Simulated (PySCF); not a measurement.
# The cost of calculations on CH2OTb

CH2OTb has 5 atoms, and is taken here with a charge of +3 and with spin multiplicity 1. A run at the B3LYP level (71 basis functions) took 3.6 s in PySCF, on 2 threads of an Arm Neoverse N1, building on an earlier run. Every run below took under ten seconds.

Neighbour distances: Tb–O 2.08 Å, Tb–C 3.35 Å, C–O 1.27 Å, C–H 1.11 Å. Single points with forces, run with PySCF 2.14.0. Settings: Tb lcecp-1-SVP with ECP54, O def2-SVP, C def2-SVP, H def2-SVP (71 functions); density fitting; 8 f electrons in the core, outside the multiplicity; started from an earlier run. Each run used 2 threads of an Arm Neoverse N1.

| Method | Energy (hartree) | HOMO–LUMO gap (eV) | Wall time |
| --- | --- | --- | --- |
| B3LYP | −149.62500 | 5.23 | 3.6 s |
| ωB97X | −149.59725 | 10.56 | 4.6 s |

No cost ratio is given, because of a start from an earlier run.

The B3LYP run was launched with `OMP_NUM_THREADS=2 python run.py`.

Times are wall-clock times, each measured once on a shared host, where other jobs can slow it. Results belong to these settings; their convergence is not shown here.
